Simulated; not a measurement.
# The cost of calculations on C2H6AlNO3

C2H6AlNO3 (SMILES C#[N+][Al-]([OH])([OH])[O]C) has 13 atoms, and is taken here as neutral and with spin multiplicity 1. A run at the r²SCAN-D4/def2-SVP level (132 basis functions) took 2.8 s, on 2 threads of an Arm Neoverse V2.

Neighbour distances include: Al–O 1.66 to 1.67 Å, Al–N 2.01 Å, C–O 1.38 Å, C–N 1.14 Å. Single points, run with an electronic-structure code. Each run used 2 threads of an Arm Neoverse V2.

| Method | Basis | Energy (hartree) | HOMO–LUMO gap (eV) | Wall time | Notes |
| --- | --- | --- | --- | --- | --- |
| r²SCAN-D4 | def2-SVP (132 functions) | −602.23209 | 3.71 | 2.8 s | no search from other starts |
| HF | STO-3G (45 functions) | −592.61188 | – | 0.22 s |  |

No cost ratio is given, since the runs differ in settings.

The r²SCAN-D4/def2-SVP run was launched with `dft run input.yaml --threads 2 --pin off --max-ram 6090MiB --events-out events.jsonl --progress --plain --runs-dir runs`.

Each time is the wall time of a single run on a shared host, where other jobs can slow it. The program was a development build of December 2026, and later builds may differ in speed. Unless noted, its times include a search for a lower state from other starts. Results belong to these settings; their convergence is not shown here.
